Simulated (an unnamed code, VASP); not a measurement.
# What PBE and r²SCAN cost for CaLaGaO4

The system is a periodic cell of composition CaLaGaO4. A run at the r²SCAN level (28 atoms, 2×4×3 k mesh) took 4.2 min in the unnamed code, on 1 thread of an Arm Neoverse V2.

Cell: 28 atoms, space group Pnma, edges of 11.808, 5.353 and 6.860 Å, angles of 90°, 15.49 Å³ per atom. Single points with forces, stress, populations and field gradients, run with the unnamed code. Settings: a 2×4×3 k mesh; no spin polarisation. Each one ran with 1 thread of an Arm Neoverse V2.

| Method | Basis | Gap (eV) | Pressure (GPa) | Largest force (eV/Å) | Wall time | Notes |
| --- | --- | --- | --- | --- | --- | --- |
| PBE | PAW, 420 eV | 3.54 | 2.1 | 0.020 | 1.9 min |  |
| r²SCAN | PAW, 500 eV | 4.03 | −0.8 | 0.391 | 4.2 min | also fields on a grid |

No cost ratio is given, since the runs differ in settings.

The cell is the same as above. Single point with forces, stress and field gradients, computed with VASP 6.6.1. Settings: plane waves to 580 eV with PAW (Ca_sv, Ga_d, La, O); a 2×4×3 k mesh; no spin polarisation. Result: gap 4.02 eV, pressure −0.3 GPa, largest force 0.260 eV/Å.

The r²SCAN (unnamed code) run was launched with `dft run input.yaml --threads 1 --pin off --max-ram 3072MiB --backend cpu --events-out ev --progress --plain --runs-dir out`.

Each time is the wall time of a single run on a host shared with other jobs, which makes it rough. The times of the unnamed code are those of a development build of December 2026. Gaps are read on the k mesh, which can miss the band edges. Results belong to these settings; their convergence is not shown here.
